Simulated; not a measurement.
CHGeO2: results and run times by method

CHGeO2 has 5 atoms, and is taken here with a charge of −1 and with spin multiplicity 3, which need not be its ground state. A run at the CCSD(T)/def2-SVPD level (112 basis functions) finished in 16 s, on 2 threads of an AMD EPYC 9B45 (Zen 5). Every run below took under a minute.

Neighbour distances: Ge–O 2.01 Å, C–O 1.23 to 1.29 Å, C–H 1.13 Å. Single points, computed with an electronic-structure code. Settings: unrestricted. Each run used 2 threads of an AMD EPYC 9B45 (Zen 5).

Method   Basis                        Energy (hartree)  Correlation energy (hartree)  Wall time  Notes
PBE0     def2-TZVPD (180 functions)   −2265.81131       –                             2.2 s      also forces
MP2      def2-TZVPPD (188 functions)  −2264.50092       −0.83776                      2.0 s      12 frozen orbitals
CCSD(T)  def2-SVPD (112 functions)    −2263.93190       −0.74942                      16 s       12 frozen orbitals

No ratio to PBE0/def2-TZVPD is drawn for MP2/def2-TZVPPD or CCSD(T)/def2-SVPD, since the runs differ in settings. The highest filled level lies above zero in at least one run, where the extra charge is then held only by the finite basis.

The CCSD(T)/def2-SVPD run was launched with:
    dft run input.yaml --threads 2 --pin off --max-ram 4350MiB --events-out events.jsonl --progress --plain --runs-dir runs

Each time is the wall time of a single run on a host shared with other jobs, which makes it rough. The program was a development build of December 2026, and later builds may differ in speed. Unless noted, its times include a search for a lower state from other starts. Results belong to these settings; their convergence is not shown here.
